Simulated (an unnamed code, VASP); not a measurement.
# Ga4Sb3P: results and run times by method

The system is a crystal of composition Ga4Sb3P. A run at the HSE06 level (8 atoms, 6×6×2 k mesh) took 4.4 min in the unnamed code, on 4 threads of an Arm Neoverse V2.

Cell: 8 atoms, space group P3m1, edges of 4.211, 4.211 and 13.875 Å, angles of 90°, 90° and 120°, 26.64 Å³ per atom. Single points with forces, stress and bands on a path, run with the unnamed code. Settings: no spin polarisation. Each one ran with 4 threads of an Arm Neoverse V2.
- PBE (plane waves to 420 eV with PAW; 12×12×2 mesh): 23 s; no gap, pressure 2.0 GPa, largest force 0.050 eV/Å
- r²SCAN (plane waves to 500 eV with PAW; 12×12×2 mesh): 26 s; no gap, pressure −0.1 GPa, largest force 0.115 eV/Å
- HSE06 (plane waves to 420 eV with PAW; 6×6×2 mesh): 4.4 min; no gap, pressure 0.2 GPa, largest force 0.055 eV/Å

No ratio to PBE is drawn for r²SCAN or HSE06, since the runs differ in settings.

Starting cell: 8 atoms, space group P3m1, edges of 4.264, 4.264 and 14.032 Å, angles of 90°, 90° and 120°, 27.62 Å³ per atom. Relaxation of cell and atoms, computed with VASP 6.6.1. Settings: plane waves to 600 eV with PAW (Ga_d, P, Sb); a 6×6×2 k mesh; no spin polarisation; r²SCAN. Result: relaxed volume 26.65 Å³/atom, no gap.

The HSE06 run was launched with `dft run input.yaml --threads 4 --pin off --max-ram 6451MiB --backend cpu --events-out ev --progress --plain --runs-dir out`.

Times are wall-clock times, each measured once on a host shared with other jobs, which makes it rough. The unnamed code was a development build of December 2026, and later builds may differ in speed. Results belong to these settings; their convergence is not shown here.
